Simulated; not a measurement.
# Si2NH9 at 11 levels of theory: results, times and hardware

Si2NH9 (SMILES N.[SiH3][SiH3]) has 12 atoms, and is taken here as neutral and with spin multiplicity 1. A run at the CCSD(T)/def2-TZVPPD level (286 basis functions) needed 1.9 min, on 4 threads of an Arm Neoverse V2. Every run below took under five minutes.

Neighbour distances: Si–Si 2.34 Å, Si–H 1.49 Å, N–H 1.01 Å. No bond of normal length joins NH3 and Si2H6, which come within 2.48 Å. Single points, computed with an electronic-structure code. Each run used 4 threads of an Arm Neoverse V2.

| Method | Basis | Energy (hartree) | Correlation energy (hartree) | Wall time | Notes |
| --- | --- | --- | --- | --- | --- |
| BLYP-D4 | def2-TZVPPD (286 functions) | −639.14754 | – | 2.3 s |  |
| PBE-D4 | def2-TZVPPD (286 functions) | −638.79435 | – | 1.9 s |  |
| B97M-V | def2-TZVPPD (286 functions) | −639.01903 | – | 8.0 s |  |
| r²SCAN-D4 | def2-TZVPPD (286 functions) | −639.08544 | – | 3.6 s |  |
| HF | STO-3G (32 functions) | −630.14592 | – | 0.10 s |  |
| B3LYP-D4 | def2-TZVPPD (286 functions) | −639.24454 | – | 2.7 s |  |
| HSE06-D4 | def2-TZVPPD (286 functions) | −638.84545 | – | 2.7 s |  |
| ωB97M-V | def2-TZVPPD (286 functions) | −639.07758 | – | 8.5 s |  |
| B2PLYP | def2-TZVPPD (286 functions) | −638.87898 | – | 8.0 s | 11 frozen orbitals |
| MP2 | def2-QZVPPD (512 functions) | −638.14567 | −0.53904 | 18 s | 11 frozen orbitals |
| CCSD(T) | def2-TZVPPD (286 functions) | −638.17218 | −0.58601 | 1.9 min | 11 frozen orbitals |

On like hardware and at like settings, ωB97M-V/def2-TZVPPD took about 4.5 times as long as PBE-D4/def2-TZVPPD, B2PLYP/def2-TZVPPD about 4.2 times and CCSD(T)/def2-TZVPPD about 58 times. No ratio to PBE-D4/def2-TZVPPD is drawn for MP2/def2-QZVPPD, since the runs differ in settings.

The CCSD(T)/def2-TZVPPD run was launched with `dft run in.yaml --threads 4 --pin off --events-out ev --progress --plain --max-ram 9574MiB`.

Each time is the wall time of a single run on a host shared with other jobs, which makes it rough. The program was a development build of December 2026, and later builds may differ in speed. Unless noted, its times include a search for a lower state from other starts. The results hold for the settings shown, and need not be converged.
